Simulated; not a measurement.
# What HF and r²SCAN cost for CH6NOSb

CH6NOSb (SMILES CN.[O]=[SbH]) has 10 atoms, and is taken here as neutral and with spin multiplicity 1. A run at the r²SCAN-D4/def2-SVP level (98 basis functions) took 0.97 s, on 2 threads of an Intel Xeon 6975P-C (Granite Rapids). Every run below took under ten seconds.

Neighbour distances include: Sb–O 1.76 Å, C–N 1.43 Å, Sb–H 1.79 Å, N–H 1.01 to 1.02 Å. No bond of normal length joins CH5N and SbHO, which come within 2.20 Å. Single points, computed with an electronic-structure code. Each run used 2 threads of an Intel Xeon 6975P-C (Granite Rapids).

| Method | Basis | Energy (hartree) | HOMO–LUMO gap (eV) | Wall time | Notes |
| --- | --- | --- | --- | --- | --- |
| r²SCAN-D4 | def2-SVP (98 functions) | −411.72804 | 2.15 | 0.97 s | no search from other starts; core potential |
| HF | STO-3G (48 functions) | −6419.69168 | – | 0.30 s |  |

No ratio is drawn from the two times, since the runs differ in settings.

The r²SCAN-D4/def2-SVP run was launched with `dft run input.yaml --threads 2 --pin off --max-ram 4350MiB --events-out events.jsonl --progress --plain --runs-dir runs`.

Times are wall-clock times, each measured once on a shared host, where other jobs can slow it. The program was a development build of December 2026, and later builds may differ in speed. Unless noted, its times include a search for a lower state from other starts. The results hold for the settings shown, and need not be converged.
